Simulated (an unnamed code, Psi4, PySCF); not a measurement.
# Timings for C3H5F: PBE, CCSD(T) and more

C3H5F has 9 atoms, and is taken here as neutral and with spin multiplicity 1. A run at the CCSD(T)/def2-TZVPP level (194 basis functions) took 48 s in the unnamed code, on 2 threads of an Intel Xeon Platinum 8488C (Sapphire Rapids).

Neighbour distances: C–F 1.35 Å, C–C 1.32 to 1.48 Å, C–H 1.08 to 1.09 Å. Single points, run with the unnamed code. Each one ran with 2 threads of an Intel Xeon Platinum 8488C (Sapphire Rapids).

| Method | Basis | Energy (hartree) | Correlation energy (hartree) | HOMO–LUMO gap (eV) | Wall time | Notes |
| --- | --- | --- | --- | --- | --- | --- |
| LDA | def2-TZVPP (194 functions) | −215.49495 | – | – | 1.2 s |  |
| PBE-D4 | def2-TZVPP (194 functions) | −216.98611 | – | – | 1.8 s |  |
| B97M-V | def2-TZVPP (194 functions) | −217.20568 | – | – | 6.0 s |  |
| r²SCAN-D4 | def2-TZVPP (194 functions) | −217.12421 | – | – | 2.8 s |  |
| HF | STO-3G (25 functions) | −213.11926 | – | – | 0.15 s |  |
| B3LYP-D4 | def2-TZVPP (194 functions) | −217.25378 | – | – | 2.3 s |  |
| PBE0-D4 | def2-TZVPP (194 functions) | −217.00030 | – | 7.84 | 2.2 s |  |
| ωB97M-V | def2-TZVPP (194 functions) | −217.15124 | – | – | 5.5 s |  |
| B2PLYP | def2-TZVPP (194 functions) | −217.07445 | – | – | 3.9 s | 4 frozen orbitals |
| MP2 | def2-QZVPP (378 functions) | −216.83290 | −0.80179 | – | 18 s | 4 frozen orbitals |
| RPA@PBE | def2-TZVPP (194 functions) | −217.17994 | −1.20079 | – | 4.4 s | 4 frozen orbitals |
| CCSD(T) | def2-TZVPP (194 functions) | −216.82624 | −0.80489 | – | 48 s | 4 frozen orbitals |

At the same numerical settings on the same kind of machine, B2PLYP/def2-TZVPP took about 2.1 times as long as PBE-D4/def2-TZVPP, RPA@PBE/def2-TZVPP about 2.4 times and CCSD(T)/def2-TZVPP about 27 times. No ratio to PBE-D4/def2-TZVPP is drawn for MP2/def2-QZVPP, since the runs differ in settings.

Another geometry was used too. Neighbour distances: C–F 1.36 Å, C–C 1.32 to 1.49 Å, C–H 1.07 to 1.09 Å. TDDFT calculations with polarisability, run with PySCF 2.14.0 (with in-house routines). Settings: density fitting. Each run used 1 thread of an Arm Neoverse V1.

| Method | Basis | Lowest singlet excitation (eV) | HOMO–LUMO gap (eV) | Notes |
| --- | --- | --- | --- | --- |
| PW91 | pcSseg-2 (214 functions) | 6.35 | 5.60 | 6 singlets and 2 triplets; continuum solvent, acetonitrile |
| PBE0 | def2-SVP (81 functions) | 8.23 | 8.05 | 6 singlets and 5 triplets; Tamm–Dancoff; continuum solvent, chloroform |

Neighbour distances: C–F 1.35 Å, C–C 1.32 to 1.48 Å, C–H 1.08 to 1.09 Å. Single points, run with Psi4 1.11. Settings: density fitting. Hardware for each run: 2 threads of an AMD EPYC 7R43 (Zen 3).

| Method | Basis | Energy (hartree) | Correlation energy (hartree) | HOMO–LUMO gap (eV) | Dipole (D) | Notes |
| --- | --- | --- | --- | --- | --- | --- |
| PBE-D4 | def2-TZVPP (194 functions) | −216.98621 | – | 5.58 | 1.45 |  |
| r²SCAN-D4 | def2-TZVPP (194 functions) | −217.12430 | – | 6.06 | 1.52 |  |
| B3LYP-D4 | def2-TZVPP (194 functions) | −217.25385 | – | 7.35 | 1.56 |  |
| MP2 | def2-QZVPP (378 functions) | −216.83257 | −0.80155 | – | – | 4 frozen orbitals; density fitting for correlation |
| CCSD(T) | def2-TZVPP (194 functions) | −216.82665 | −0.80537 | – | – | 4 frozen orbitals; density fitting for correlation |

No ratio to PBE-D4/def2-TZVPP is drawn for the higher levels, since the runs differ in settings.

The CCSD(T)/def2-TZVPP (unnamed code) run was launched with `dft run in.yaml --threads 2 --pin off --events-out ev --progress --plain --max-ram 4352MiB`.

Times are wall-clock times, each measured once on a host shared with other jobs, which makes it rough. The times of the unnamed code are those of a development build of December 2026. Unless noted, its times include a search for a lower state from other starts. Results belong to these settings; their convergence is not shown here.
